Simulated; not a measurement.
# The cost of calculations on Ta2VSbO2

The system is a crystal of composition Ta2VSbO2. A run at the r²SCAN level (6 atoms, 12×12×12 k mesh) took 2.1 min, on 1 thread of an Intel Xeon 6975P-C (Granite Rapids).

Cell: 6 atoms, space group R-3m, edges of 9.410 Å, angles of 19.6°, 13.64 Å³ per atom. Single points with forces, stress and populations, computed with an electronic-structure code. Settings: a 12×12×12 k mesh; spin-polarised. Hardware for each run: 1 thread of an Intel Xeon 6975P-C (Granite Rapids).
- PBE (plane waves to 420 eV with PAW; also bands on a path, DOS, Bader charges and fields on a grid): 2.5 min; no gap, pressure 0.0 GPa, largest force 0.003 eV/Å, net moment 1.79 μB
- r²SCAN (plane waves to 500 eV with PAW): 2.1 min; no gap, pressure −2.6 GPa, largest force 0.543 eV/Å, net moment 1.87 μB

No ratio is drawn from the two times, since the runs differ in settings.

The r²SCAN run was launched with `dft run input.yaml --threads 1 --pin off --max-ram 2560MiB --backend cpu --events-out ev --progress --plain --runs-dir out`.

Each time is the wall time of a single run on a shared host, where other jobs can slow it. The times of the program are those of a development build of December 2026. With spin, its times can include a search for a lower state. Some runs may not have reached the lowest state. The results hold for the settings shown, and need not be converged.
